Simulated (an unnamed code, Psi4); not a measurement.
Timings for VNHF3: PBE, CCSD(T) and more

VNHF3 (SMILES [NH]=[V]([F])([F])[F]) has 6 atoms, and is taken here as neutral and with spin multiplicity 1. A run at the CCSD(T)/def2-TZVPP level (202 basis functions) took 2.5 min in the unnamed code, on 4 threads of an Arm Neoverse V2.

Neighbour distances: V–F 1.72 Å, V–N 1.59 Å, N–H 1.01 Å. Single points, run with the unnamed code. Each one ran with 4 threads of an Arm Neoverse V2.

Method      Basis                       Energy (hartree)  Correlation energy (hartree)  HOMO–LUMO gap (eV)  Dipole (D)  Wall time  Notes
LDA         def2-TZVPP (202 functions)  −1294.79865       –                             3.78                –           1.0 s
revPBE-D4   def2-TZVPP (202 functions)  −1299.05285       –                             3.85                –           1.6 s
B97M-V      def2-TZVPP (202 functions)  −1298.87968       –                             4.17                –           7.5 s
r²SCAN-D4   def2-TZVPP (202 functions)  −1299.07273       –                             4.14                2.17        3.7 s      also forces
HSE06-D4    def2-TZVPP (202 functions)  −1298.63127       –                             5.54                –           2.7 s
PBE0-D4     def2-TZVPP (202 functions)  −1298.65358       –                             6.34                –           2.3 s
r²SCANh-D4  def2-TZVPP (202 functions)  −1299.01761       –                             5.11                –           4.1 s
B2PLYP      def2-TZVPP (202 functions)  −1298.88567       –                             –                   –           7.5 s      9 frozen orbitals
MP2         def2-QZVPP (351 functions)  −1298.18913       −1.74331                      –                   –           52 s       9 frozen orbitals
RPA@PBE     def2-TZVPP (202 functions)  −1298.57924       −2.29595                      –                   –           6.5 s      9 frozen orbitals
CCSD(T)     def2-TZVPP (202 functions)  −1298.02670       −1.61435                      –                   –           2.5 min    9 frozen orbitals

At the same numerical settings on the same kind of machine, B2PLYP/def2-TZVPP took about 7.5 times as long as LDA/def2-TZVPP, RPA@PBE/def2-TZVPP about 6.5 times and CCSD(T)/def2-TZVPP about 150 times. No ratio to LDA/def2-TZVPP is drawn for r²SCAN-D4/def2-TZVPP or MP2/def2-QZVPP, since the runs differ in settings.

Neighbour distances: V–F 1.72 Å, V–N 1.59 Å, N–H 1.01 Å. Single points, computed with Psi4 1.11. Settings: density fitting. Each run used 2 threads of an AMD EPYC 7R43 (Zen 3).

Method     Basis                       Energy (hartree)  Correlation energy (hartree)  HOMO–LUMO gap (eV)  Dipole (D)  Notes
PBE-D4     def2-TZVPP (202 functions)  −1298.70147       –                             3.83                2.09
r²SCAN-D4  def2-TZVPP (202 functions)  −1299.07262       –                             4.14                2.18
B3LYP-D4   def2-TZVPP (202 functions)  −1299.24529       –                             5.77                2.40
MP2        def2-QZVPP (351 functions)  −1298.18872       −1.74303                      –                   –           9 frozen orbitals; density fitting for correlation
CCSD(T)    def2-TZVPP (202 functions)  −1298.02731       −1.61506                      –                   –           9 frozen orbitals; density fitting for correlation

No ratio to PBE-D4/def2-TZVPP is drawn for the higher levels, since the runs differ in settings.

The CCSD(T)/def2-TZVPP (unnamed code) run was launched with:
    dft run in.yaml --threads 4 --pin off --events-out ev --progress --plain --max-ram 10444MiB

Each time is the wall time of a single run on a host shared with other jobs, which makes it rough. The times of the unnamed code are those of a development build of December 2026. Unless noted, its times include a search for a lower state from other starts. Results belong to these settings; their convergence is not shown here.
